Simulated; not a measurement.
# The cost of calculations on C2H6In

C2H6In has 9 atoms, and is taken here with a charge of −1 and with spin multiplicity 1. A run at the r²SCAN-D4/def2-SVPD level (120 basis functions) took 1.7 s, on 2 threads of an Arm Neoverse V2. Every run below took under ten seconds.

Neighbour distances: In–C 2.07 to 2.08 Å, C–H 1.09 to 1.10 Å. No bond of normal length joins C2H4In, H and H, which come within 0.86 Å. Single points, run with an electronic-structure code. Each one ran with 2 threads of an Arm Neoverse V2.

| Method | Basis | Energy (hartree) | Wall time | Notes |
| --- | --- | --- | --- | --- |
| r²SCAN-D4 | def2-SVPD (120 functions) | −269.76339 | 1.7 s | no search from other starts; core potential |
| HF | STO-3G (43 functions) | −5760.73009 | 0.24 s |  |

No ratio is drawn from the two times, since the runs differ in settings.

The r²SCAN-D4/def2-SVPD run was launched with `dft run input.yaml --threads 2 --pin off --max-ram 4350MiB --events-out events.jsonl --progress --plain --runs-dir runs`.

Times are wall-clock times, each measured once on a shared host, where other jobs can slow it. The program was a development build of December 2026, and later builds may differ in speed. Unless noted, its times include a search for a lower state from other starts. Results belong to these settings; their convergence is not shown here.
